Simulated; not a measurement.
# The cost of calculations on CH2F2NP

CH2F2NP (SMILES FC(F)=NP) has 7 atoms, and is taken here as neutral and with spin multiplicity 1. A run at the CCSD(T)/def2-TZVPP level (194 basis functions) needed 1.7 min, on 2 threads of an Arm Neoverse V1.

Neighbour distances: P–N 1.71 Å, C–F 1.31 to 1.32 Å, C–N 1.23 Å, P–H 1.42 Å. Single points, run with an electronic-structure code. Hardware for each run: 2 threads of an Arm Neoverse V1.

| Method | Basis | Energy (hartree) | Correlation energy (hartree) | HOMO–LUMO gap (eV) | Dipole (D) | Wall time | Notes |
| --- | --- | --- | --- | --- | --- | --- | --- |
| LDA | def2-TZVPP (194 functions) | −631.90917 | – | 4.94 | – | 1.2 s |  |
| revPBE-D4 | def2-TZVPP (194 functions) | −635.07827 | – | 5.10 | – | 2.0 s |  |
| B97M-V | def2-TZVPP (194 functions) | −635.04971 | – | 5.67 | – | 10 s |  |
| r²SCAN-D4 | def2-TZVPP (194 functions) | −635.06205 | – | 5.51 | 1.08 | 5.5 s | also forces |
| HSE06-D4 | def2-TZVPP (194 functions) | −634.77695 | – | 6.46 | – | 3.4 s |  |
| PBE0-D4 | def2-TZVPP (194 functions) | −634.79648 | – | 7.24 | – | 3.0 s |  |
| r²SCAN0-D4 | def2-TZVPP (194 functions) | −635.01391 | – | 7.53 | – | 5.5 s |  |
| B2PLYP | def2-TZVPP (194 functions) | −634.91575 | – | – | – | 5.5 s | 9 frozen orbitals |
| MP2 | def2-QZVPP (358 functions) | −634.31672 | −1.07704 | – | – | 19 s | 9 frozen orbitals |
| RPA@PBE | def2-TZVPP (194 functions) | −634.69324 | −1.54563 | – | – | 5.0 s | 9 frozen orbitals |
| CCSD(T) | def2-TZVPP (194 functions) | −634.27098 | −1.05406 | – | – | 1.7 min | 9 frozen orbitals |

With matching settings and hardware, B2PLYP/def2-TZVPP took about 4.6 times as long as LDA/def2-TZVPP, RPA@PBE/def2-TZVPP about 4.1 times and CCSD(T)/def2-TZVPP about 84 times. No ratio to LDA/def2-TZVPP is drawn for r²SCAN-D4/def2-TZVPP or MP2/def2-QZVPP, since the runs differ in settings.

The CCSD(T)/def2-TZVPP run was launched with `dft run in.yaml --threads 2 --pin off --events-out ev --progress --plain --max-ram 4352MiB`.

Each time is the wall time of a single run on a shared host, where other jobs can slow it. The times of the program are those of a development build of December 2026. Unless noted, its times include a search for a lower state from other starts. The results hold for the settings shown, and need not be converged.
